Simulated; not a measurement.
# The cost of calculations on Hf2ZrC3

The system is a crystal of composition Hf2ZrC3. A run at the r²SCAN level (6 atoms, 12×12×4 k mesh) needed 37 s, on 1 thread of an Arm Neoverse V1.

Cell: 6 atoms, space group P-3m1, edges of 3.302, 3.302 and 8.092 Å, angles of 90°, 90° and 120°, 12.74 Å³ per atom. Single points with forces and stress, computed with an electronic-structure code. Settings: a 12×12×4 k mesh; no spin polarisation. Each run used 1 thread of an Arm Neoverse V1.
- PBE (plane waves to 420 eV with PAW; also bands on a path, DOS, Bader charges, populations and fields on a grid): 88 s; no gap, pressure 0.0 GPa, largest force 0.003 eV/Å
- r²SCAN (plane waves to 500 eV with PAW): 37 s; no gap, pressure −1.0 GPa, largest force 0.062 eV/Å

No cost ratio is given, since the runs differ in settings.

The r²SCAN run was launched with `dft run input.yaml --threads 1 --pin off --max-ram 2560MiB --backend cpu --events-out ev --progress --plain --runs-dir out`.

Times are wall-clock times, each measured once on a host shared with other jobs, which makes it rough. The program was a development build of December 2026, and later builds may differ in speed. Results belong to these settings; their convergence is not shown here.
